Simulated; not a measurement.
# C8H8Co: results and run times by method

C8H8Co has 17 atoms, and is taken here with a charge of +1 and with spin multiplicity 3, which need not be its ground state. A geometry optimisation at the PBE0-D4/def2-TZVP level (341 basis functions) needed 26 min, on 8 threads of an Arm Neoverse V1.

Neighbour distances at the start: Co–C 2.05 to 2.12 Å, C–C 1.26 Å, C–H 1.09 Å. Geometry optimisation, run with an electronic-structure code. Settings: def2-TZVP (341 functions); unrestricted. PBE0-D4 took 26 min on 8 threads of an Arm Neoverse V1. Result: energy −1691.44835 hartree.

Neighbour distances at the start: Co–C 2.24 to 2.27 Å, C–C 1.21 Å, C–H 1.06 Å. Geometry optimisation, run with an electronic-structure code. Settings: def2-SVP (183 functions); unrestricted. PBE-D4 took 89 s on 8 threads of an Arm Neoverse V1. Result: energy −1690.92778 hartree.

The PBE0-D4/def2-TZVP run was launched with `dft run input.yaml --threads 8 --pin off --max-ram 22528MiB --backend cpu --events-out ev --progress --plain --runs-dir out`.

Times are wall-clock times, each measured once on a host shared with other jobs, which makes it rough. The times of the program are those of a development build of December 2026. Unless noted, its times include a search for a lower state from other starts. The results hold for the settings shown, and need not be converged.
